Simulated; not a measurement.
How long does r²SCAN take for InSiNH4ClF?

InSiNH4ClF has 9 atoms, and is taken here as neutral and with spin multiplicity 1. A run at the r²SCAN-D4/def2-SVP level (110 basis functions) finished in 2.0 s, on 2 threads of an Intel Xeon Platinum 8375C (Ice Lake).

Neighbour distances include: In–Cl 2.89 Å, In–F 2.13 Å, Si–Cl 2.06 Å, Si–N 1.70 Å. Single points, computed with an electronic-structure code. Each run used 2 threads of an Intel Xeon Platinum 8375C (Ice Lake).

Method     Basis                     Energy (hartree)  HOMO–LUMO gap (eV)  Wall time  Notes
r²SCAN-D4  def2-SVP (110 functions)  −1096.54408       4.44                2.0 s      no search from other starts; core potential
HF         STO-3G (59 functions)     −6577.18682       –                   0.99 s

No cost ratio is given, since the runs differ in settings.

The r²SCAN-D4/def2-SVP run was launched with:
    dft run input.yaml --threads 2 --pin off --max-ram 4350MiB --events-out events.jsonl --progress --plain --runs-dir runs

Times are wall-clock times, each measured once on a host shared with other jobs, which makes it rough. The program was a development build of December 2026, and later builds may differ in speed. Unless noted, its times include a search for a lower state from other starts. The results hold for the settings shown, and need not be converged.
